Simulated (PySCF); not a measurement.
# C7H13F: results and run times by method

C7H13F (SMILES CC1CCCC1CF) has 21 atoms, and is taken here as neutral and with spin multiplicity 1. An NMR calculation at the PBE0/pcSseg-1 level (201 basis functions) needed 27 s in PySCF, on 1 thread of an Arm Neoverse V2. Every run below took under a minute.

Neighbour distances: C–F 1.38 Å, C–C 1.52 to 1.55 Å, C–H 1.09 to 1.10 Å. NMR calculations, run with PySCF 2.14.0 (with in-house routines). Settings: pcSseg-1 (201 functions); density fitting. Each one ran with 1 thread of an Arm Neoverse V2.

| Method | Mean C shielding (ppm) | Mean H shielding (ppm) | HOMO–LUMO gap (eV) | Wall time |
| --- | --- | --- | --- | --- |
| BLYP | 129.9 | 29.76 | 7.63 | 40 s |
| PBE0 | 142.3 | 29.75 | 10.03 | 27 s |

At the same numerical settings on the same kind of machine, PBE0 took about 0.67 times as long as BLYP. A ratio under one can come from fewer iterations or a quieter host.

Times are wall-clock times, each measured once on a host shared with other jobs, which makes it rough. Results belong to these settings; their convergence is not shown here.
